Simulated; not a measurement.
# Rb2TeBr6: results and run times by method

The system is a crystal of composition Rb2TeBr6. A relaxation of cell and atoms at the r²SCAN+rVV10 level (9 atoms, 6×6×6 k mesh) finished in 3.5 min, on 4 threads of an Arm Neoverse V1. Every run below took under five minutes.

Starting cell: 9 atoms, space group Immm, edges of 8.989 Å, angles of 145.7°, 127.5° and 64.2°, 35.64 Å³ per atom. Relaxation of cell and atoms, computed with an electronic-structure code. Settings: plane waves to 500 eV with PAW; a 6×6×6 k mesh; no spin polarisation. r²SCAN+rVV10 took 3.5 min on 4 threads of an Arm Neoverse V1. Result: relaxed volume 35.77 Å³/atom, gap 0.68 eV.

Starting cell: 9 atoms, space group Immm, edges of 9.207 Å, angles of 146.3°, 131.7° and 60.2°, 35.64 Å³ per atom. Relaxation of cell and atoms, run with an electronic-structure code. Settings: plane waves to 420 eV with PAW; a 6×6×6 k mesh; no spin polarisation. PBEsol took 86 s on 4 threads of an Arm Neoverse V1. Result: relaxed volume 35.64 Å³/atom, gap 0.59 eV.

The r²SCAN+rVV10 run was launched with `dft run input.yaml --threads 4 --pin off --max-ram 4608MiB --backend cpu --events-out ev --progress --plain --runs-dir out`.

Times are wall-clock times, each measured once on a shared host, where other jobs can slow it. The times of the program are those of a development build of December 2026. Gaps are read on the k mesh, which can miss the band edges. Results belong to these settings; their convergence is not shown here.
